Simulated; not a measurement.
# C2H6F2Ge at 8 levels of theory: results, times and hardware

C2H6F2Ge (SMILES C[C](F)(F)[GeH3]) has 11 atoms, and is taken here as neutral and with spin multiplicity 1. A run at the CCSD(T)/def2-TZVPP level (256 basis functions) finished in 5.4 min, on 4 threads of an Arm Neoverse V2.

Neighbour distances include: Ge–C 2.00 Å, C–F 1.37 Å, C–C 1.50 Å, Ge–H 1.53 to 1.54 Å. Single points, computed with an electronic-structure code. Each one ran with 4 threads of an Arm Neoverse V2.

| Method | Basis | Energy (hartree) | Correlation energy (hartree) | HOMO–LUMO gap (eV) | Dipole (D) | Wall time | Notes |
| --- | --- | --- | --- | --- | --- | --- | --- |
| PBE-D4 | def2-TZVPP (256 functions) | −2356.01086 | – | 6.71 | 1.84 | 2.8 s | also forces |
| r²SCAN-D4 | def2-TZVPP (256 functions) | −2356.48371 | – | 7.41 | 1.94 | 6.0 s | also forces |
| B3LYP-D4 | def2-TZVPP (256 functions) | −2356.68485 | – | 8.48 | 2.02 | 5.5 s | also forces |
| PBE0-D4 | def2-TZVPP (256 functions) | −2356.07637 | – | 8.95 | – | 3.6 s |  |
| ωB97X-V | def2-TZVPP (256 functions) | −2356.34387 | – | 13.26 | – | 8.5 s |  |
| B2PLYP | def2-TZVPP (256 functions) | −2356.06860 | – | – | – | 6.5 s | 13 frozen orbitals |
| MP2 | def2-QZVPP (497 functions) | −2355.07078 | −1.43774 | – | – | 29 s | 13 frozen orbitals |
| CCSD(T) | def2-TZVPP (256 functions) | −2354.75121 | −1.17254 | – | – | 5.4 min | 13 frozen orbitals |

At the same numerical settings on the same kind of machine, r²SCAN-D4/def2-TZVPP took about 2.2 times as long as PBE-D4/def2-TZVPP, and B3LYP-D4/def2-TZVPP about 2.0 times. No ratio to PBE-D4/def2-TZVPP is drawn for the other higher levels, since the runs differ in settings.

The CCSD(T)/def2-TZVPP run was launched with `dft run in.yaml --threads 4 --pin off --events-out ev --progress --plain --max-ram 10444MiB`.

Times are wall-clock times, each measured once on a shared host, where other jobs can slow it. The program was a development build of December 2026, and later builds may differ in speed. Unless noted, its times include a search for a lower state from other starts. The results hold for the settings shown, and need not be converged.
